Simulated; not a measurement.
# What r²SCAN and CCSD(T) cost for C3H8N2OSi

C3H8N2OSi (SMILES N[SiH]1NCC=CO1) has 15 atoms, and is taken here as neutral and with spin multiplicity 1. A run at the CCSD(T)/def2-SVP level (142 basis functions) took 20 s, on 4 threads of an Arm Neoverse V2. Every run below took under a minute.

Neighbour distances include: Si–O 1.70 Å, Si–N 1.71 to 1.72 Å, C–O 1.36 Å, C–N 1.46 Å. Single points, run with an electronic-structure code. Each run used 4 threads of an Arm Neoverse V2.
- MP2 (def2-TZVPP, 340 functions; 11 frozen orbitals): 6.6 s; energy −592.43362 hartree, correlation energy −1.25364 hartree
- CCSD(T) (def2-SVP, 142 functions; 11 frozen orbitals): 20 s; energy −591.81046 hartree, correlation energy −1.09590 hartree

No cost ratio is given, since the runs differ in settings.

Another geometry was used too. Neighbour distances include: Si–O 1.65 Å, Si–N 1.72 Å, C–O 1.35 Å, C–N 1.45 Å. Single point, computed with an electronic-structure code. Settings: def2-SVP (142 functions); no search from other starts. r²SCAN-D4 took 1.7 s on 4 threads of an Arm Neoverse V2. Result: energy −592.90271 hartree.

The CCSD(T)/def2-SVP run was launched with `dft run input.yaml --threads 4 --pin off --max-ram 7830MiB --events-out events.jsonl --progress --plain --runs-dir runs`.

Each time is the wall time of a single run on a host shared with other jobs, which makes it rough. The times of the program are those of a development build of December 2026. Unless noted, its times include a search for a lower state from other starts. Results belong to these settings; their convergence is not shown here.
